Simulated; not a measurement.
# The cost of calculations on Si2OClF2

Si2OClF2 (SMILES O=[Si](F)[Si](F)Cl) has 6 atoms, and is taken here as neutral and with spin multiplicity 2. A run at the r²SCAN-D4/def2-SVP level (96 basis functions) needed 3.9 s, on 2 threads of an Intel Xeon Platinum 8488C (Sapphire Rapids).

Neighbour distances: Si–Cl 2.02 Å, Si–Si 2.26 Å, Si–F 1.61 to 1.63 Å, Si–O 1.51 Å. Single points, computed with an electronic-structure code. Settings: unrestricted. Hardware for each run: 2 threads of an Intel Xeon Platinum 8488C (Sapphire Rapids).
- r²SCAN-D4 (def2-SVP, 96 functions; no search from other starts): 3.9 s; energy −1313.46985 hartree
- HF (STO-3G, 42 functions): 1.8 s; energy −1295.70485 hartree

No ratio is drawn from the two times, since the runs differ in settings. ⟨S²⟩ of the unrestricted determinant reaches 1.21, against 0.75 for a pure spin state.

The r²SCAN-D4/def2-SVP run was launched with `dft run input.yaml --threads 2 --pin off --max-ram 4350MiB --events-out events.jsonl --progress --plain --runs-dir runs`.

Times are wall-clock times, each measured once on a host shared with other jobs, which makes it rough. The times of the program are those of a development build of December 2026. Unless noted, its times include a search for a lower state from other starts. The results hold for the settings shown, and need not be converged.
